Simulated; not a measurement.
# C5H6FGa: results and run times by method

C5H6FGa (SMILES C#[C][GaH][CH2]C(=C)F) has 13 atoms, and is taken here as neutral and with spin multiplicity 3, which need not be its ground state. A run at the CCSD(T)/def2-SVP level (146 basis functions) took 2.3 min, on 4 threads of an Arm Neoverse V2.

Neighbour distances include: Ga–C 1.93 to 2.01 Å, C–F 1.39 Å, C–C 1.22 to 1.48 Å, Ga–H 1.57 Å. Single points, computed with an electronic-structure code. Settings: unrestricted. Hardware for each run: 4 threads of an Arm Neoverse V2.

| Method | Basis | Energy (hartree) | Correlation energy (hartree) | Wall time | Notes |
| --- | --- | --- | --- | --- | --- |
| MP2 | def2-TZVPP (318 functions) | −2216.70014 | −1.22058 | 22 s | 15 frozen orbitals |
| CCSD(T) | def2-SVP (146 functions) | −2215.97779 | −1.08666 | 2.3 min | 15 frozen orbitals |

No cost ratio is given, since the runs differ in settings.

The CCSD(T)/def2-SVP run was launched with `dft run input.yaml --threads 4 --pin off --max-ram 7830MiB --events-out events.jsonl --progress --plain --runs-dir runs`.

Each time is the wall time of a single run on a host shared with other jobs, which makes it rough. The program was a development build of December 2026, and later builds may differ in speed. Unless noted, its times include a search for a lower state from other starts. The results hold for the settings shown, and need not be converged.
